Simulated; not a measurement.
# How long does CCSD(T) take for C2H10Ge2S?

C2H10Ge2S (SMILES [CH3][GeH2][CH2][S][GeH3]) has 15 atoms, and is taken here as neutral and with spin multiplicity 1. A run at the CCSD(T)/def2-SVP level (160 basis functions) took 38 s, on 4 threads of an Arm Neoverse V2. Every run below took under a minute.

Neighbour distances include: Ge–S 2.23 Å, Ge–C 1.95 to 1.97 Å, C–S 1.83 Å, Ge–H 1.53 to 1.54 Å. Single points, computed with an electronic-structure code. Each one ran with 4 threads of an Arm Neoverse V2.

| Method | Basis | Energy (hartree) | Correlation energy (hartree) | Wall time | Notes |
| --- | --- | --- | --- | --- | --- |
| MP2 | def2-TZVPP (340 functions) | −4630.94003 | −1.06102 | 8.4 s | 25 frozen orbitals |
| CCSD(T) | def2-SVP (160 functions) | −4630.09973 | −0.97679 | 38 s | 25 frozen orbitals |

No cost ratio is given, since the runs differ in settings.

Another geometry was used too. Neighbour distances include: Ge–S 2.19 Å, Ge–C 1.96 to 1.98 Å, C–S 1.84 Å, Ge–H 1.49 to 1.51 Å. Single point, computed with an electronic-structure code. Settings: def2-SVP (160 functions); no search from other starts. r²SCAN-D4 took 2.0 s on 4 threads of an Arm Neoverse V2. Result: energy −4633.64087 hartree.

The CCSD(T)/def2-SVP run was launched with `dft run input.yaml --threads 4 --pin off --max-ram 7830MiB --events-out events.jsonl --progress --plain --runs-dir runs`.

Times are wall-clock times, each measured once on a shared host, where other jobs can slow it. The times of the program are those of a development build of December 2026. Unless noted, its times include a search for a lower state from other starts. Results belong to these settings; their convergence is not shown here.
